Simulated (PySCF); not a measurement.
# What CAM-B3LYP and PBE0 cost for C3H10BNO2

C3H10BNO2 (SMILES [BH3-][NH2+]COC(C)=O) has 17 atoms, and is taken here as neutral and with spin multiplicity 1. An NMR calculation at the PBE0/pcSseg-1 level (169 basis functions) finished in 21 s in PySCF, on 1 thread of an Arm Neoverse V1. Every run below took under a minute.

Neighbour distances include: C–O 1.20 to 1.41 Å, C–N 1.45 Å, B–N 1.63 Å, C–C 1.49 Å. NMR calculations, computed with PySCF 2.14.0 (with in-house routines). Settings: pcSseg-1 (169 functions); density fitting. Each one ran with 1 thread of an Arm Neoverse V1.
- CAM-B3LYP: 26 s; mean C shielding 89.0 ppm, mean H shielding 28.52 ppm, HOMO–LUMO gap 9.81 eV
- PBE0 (continuum solvent, dimethylsulfoxide): 21 s; mean C shielding 91.8 ppm, mean H shielding 28.40 ppm, HOMO–LUMO gap 8.16 eV

No cost ratio is given, since the runs differ in settings.

Times are wall-clock times, each measured once on a host shared with other jobs, which makes it rough. Results belong to these settings; their convergence is not shown here.
